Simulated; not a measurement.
# HfB3N at 2 levels of theory: results, times and hardware

The system is a periodic cell of composition HfB3N. A run at the r²SCAN level (10 atoms, 8×8×6 k mesh) took 2.2 min, on 1 thread of an Arm Neoverse V2.

Cell: 10 atoms, space group P-1, edges of 3.868, 4.300 and 6.299 Å, angles of 70.4°, 86.2° and 72.3°, 9.39 Å³ per atom. Single points with forces and stress, computed with an electronic-structure code. Settings: no spin polarisation. Each one ran with 1 thread of an Arm Neoverse V2.
- PBE (plane waves to 420 eV with PAW; 6×6×4 mesh): 22 s; no gap, pressure 0.0 GPa, largest force 0.028 eV/Å
- r²SCAN (plane waves to 500 eV with PAW; 8×8×6 mesh): 2.2 min; no gap, pressure −1.8 GPa, largest force 0.140 eV/Å

No ratio is drawn from the two times, since the runs differ in settings.

The r²SCAN run was launched with `dft run input.yaml --threads 1 --pin off --max-ram 2560MiB --backend cpu --events-out ev --progress --plain --runs-dir out`.

Each time is the wall time of a single run on a shared host, where other jobs can slow it. The times of the program are those of a development build of December 2026. Results belong to these settings; their convergence is not shown here.
